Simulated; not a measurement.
# The cost of calculations on C4H2Cl2Zr

C4H2Cl2Zr (SMILES C#[C][Zr]([Cl])([Cl])[C]#C) has 9 atoms, and is taken here as neutral and with spin multiplicity 1. A run at the CCSD(T)/def2-TZVPP level (292 basis functions) took 9.1 min, on 4 threads of an Arm Neoverse V2. Every run below took under ten minutes.

Neighbour distances: Zr–Cl 2.32 Å, Zr–C 2.16 Å, C–C 1.22 Å, C–H 1.07 Å. Single points, run with an electronic-structure code. Each run used 4 threads of an Arm Neoverse V2.

| Method | Basis | Energy (hartree) | Correlation energy (hartree) | HOMO–LUMO gap (eV) | Dipole (D) | Wall time | Notes |
| --- | --- | --- | --- | --- | --- | --- | --- |
| BLYP-D4 | def2-TZVPP (292 functions) | −1121.16695 | – | 3.67 | – | 3.5 s | core potential |
| revPBE-D4 | def2-TZVPP (292 functions) | −1121.07633 | – | 3.72 | – | 3.2 s | core potential |
| B97M-V | def2-TZVPP (292 functions) | −1121.00912 | – | 4.08 | – | 17 s | core potential |
| r²SCAN-D4 | def2-TZVPP (292 functions) | −1121.09725 | – | 4.06 | 2.05 | 7.5 s | core potential; also forces |
| HF | x2c-TZVPPall (315 functions) | −4670.98928 | – | – | 2.19 | 29 s | also forces |
| CAM-B3LYP-D4 | def2-TZVPP (292 functions) | −1121.12601 | – | 7.95 | – | 6.5 s | core potential |
| HSE06-D4 | def2-TZVPP (292 functions) | −1120.69099 | – | 4.84 | – | 6.0 s | core potential |
| PBE0-D4 | def2-TZVPP (292 functions) | −1120.71613 | – | 5.61 | – | 5.5 s | core potential |
| PBE-QIDH | def2-TZVPP (292 functions) | −1120.45782 | – | – | – | 10 s | 14 frozen orbitals; core potential |
| MP2 | def2-QZVPP (509 functions) | −1119.79857 | −1.43692 | – | – | 26 s | 14 frozen orbitals; core potential |
| RPA@PBE | def2-TZVPP (292 functions) | −1120.29633 | −2.06061 | – | – | 8.5 s | 14 frozen orbitals; core potential |
| CCSD(T) | def2-TZVPP (292 functions) | −1119.74406 | −1.41726 | – | – | 9.1 min | 14 frozen orbitals; core potential |

At the same numerical settings on the same kind of machine, PBE-QIDH/def2-TZVPP took about 2.9 times as long as BLYP-D4/def2-TZVPP, RPA@PBE/def2-TZVPP about 2.4 times and CCSD(T)/def2-TZVPP about 160 times. No ratio to BLYP-D4/def2-TZVPP is drawn for r²SCAN-D4/def2-TZVPP or MP2/def2-QZVPP, since the runs differ in settings.

The CCSD(T)/def2-TZVPP run was launched with `dft run in.yaml --threads 4 --pin off --events-out ev --progress --plain --max-ram 11315MiB`.

Times are wall-clock times, each measured once on a host shared with other jobs, which makes it rough. The times of the program are those of a development build of December 2026. Unless noted, its times include a search for a lower state from other starts. Results belong to these settings; their convergence is not shown here.
